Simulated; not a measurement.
C3H4AlGa at 3 levels of theory: results, times and hardware

C3H4AlGa has 9 atoms, and is taken here as neutral and with spin multiplicity 1. A run at the CCSD(T)/def2-SVP level (112 basis functions) finished in 18 s, on 2 threads of an Intel Xeon at 2.5 GHz (Skylake/Cascade Lake). Every run below took under a minute.

Neighbour distances include: Ga–C 2.27 to 2.36 Å, Al–C 1.90 Å, C–C 1.27 to 1.37 Å, Al–H 1.58 Å. Single points, computed with an electronic-structure code. Each one ran with 2 threads of an Intel Xeon at 2.5 GHz (Skylake/Cascade Lake).

Method   Basis                       Energy (hartree)  Correlation energy (hartree)  HOMO–LUMO gap (eV)  Dipole (D)  Wall time  Notes
PBE0     def2-TZVPD (244 functions)  −2283.48214       –                             5.01                1.17        24 s       also forces
MP2      def2-TZVPP (239 functions)  −2281.84766       −0.75986                      –                   –           18 s       17 frozen orbitals
CCSD(T)  def2-SVP (112 functions)    −2281.33096       −0.70785                      –                   –           18 s       17 frozen orbitals

No ratio to PBE0/def2-TZVPD is drawn for MP2/def2-TZVPP or CCSD(T)/def2-SVP, since the runs differ in settings.

The CCSD(T)/def2-SVP run was launched with:
    dft run input.yaml --threads 2 --pin off --max-ram 4350MiB --events-out events.jsonl --progress --plain --runs-dir runs

Times are wall-clock times, each measured once on a host shared with other jobs, which makes it rough. The times of the program are those of a development build of December 2026. Unless noted, its times include a search for a lower state from other starts. The results hold for the settings shown, and need not be converged.
